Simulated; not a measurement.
The cost of calculations on GeSiH2ICl

GeSiH2ICl has 6 atoms, and is taken here as neutral and with spin multiplicity 1. A run at the r²SCAN-D4/def2-SVP level (104 basis functions) needed 2.3 s, on 2 threads of an Arm Neoverse V2.

Neighbour distances include: Ge–I 2.72 Å, Si–I 2.83 Å, Ge–Cl 2.50 Å, Ge–Si 2.80 Å. Single points, run with an electronic-structure code. Hardware for each run: 2 threads of an Arm Neoverse V2.

Method     Basis                     Energy (hartree)  Wall time  Notes
r²SCAN-D4  def2-SVP (104 functions)  −3125.17332       2.3 s      no search from other starts; core potential
HF         STO-3G (65 functions)     −9643.79283       0.54 s

No ratio is drawn from the two times, since the runs differ in settings.

The r²SCAN-D4/def2-SVP run was launched with:
    dft run input.yaml --threads 2 --pin off --max-ram 4350MiB --events-out events.jsonl --progress --plain --runs-dir runs

Times are wall-clock times, each measured once on a host shared with other jobs, which makes it rough. The program was a development build of December 2026, and later builds may differ in speed. Unless noted, its times include a search for a lower state from other starts. Results belong to these settings; their convergence is not shown here.
